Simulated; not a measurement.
# What PBE and r²SCAN cost for ZrZn3N3

The system is a crystal of composition ZrZn3N3. A run at the r²SCAN level (7 atoms, 8×8×8 k mesh) needed 42 s, on 1 thread of an Arm Neoverse N1. Every run below took under a minute.

Cell: 7 atoms, space group Pm-3m, edges of 4.429 Å, angles of 90°, 12.41 Å³ per atom. Single points with forces and stress, computed with an electronic-structure code. Settings: no spin polarisation. Hardware for each run: 1 thread of an Arm Neoverse N1.

| Method | Basis | k mesh | Gap (eV) | Pressure (GPa) | Wall time |
| --- | --- | --- | --- | --- | --- |
| PBE | PAW, 420 eV | 6×6×6 | none | 0.0 | 8.7 s |
| r²SCAN | PAW, 500 eV | 8×8×8 | none | −4.0 | 42 s |

No ratio is drawn from the two times, since the runs differ in settings.

The r²SCAN run was launched with `dft run input.yaml --threads 1 --pin off --max-ram 2560MiB --backend cpu --events-out ev --progress --plain --runs-dir out`.

Each time is the wall time of a single run on a host shared with other jobs, which makes it rough. The program was a development build of December 2026, and later builds may differ in speed. The results hold for the settings shown, and need not be converged.
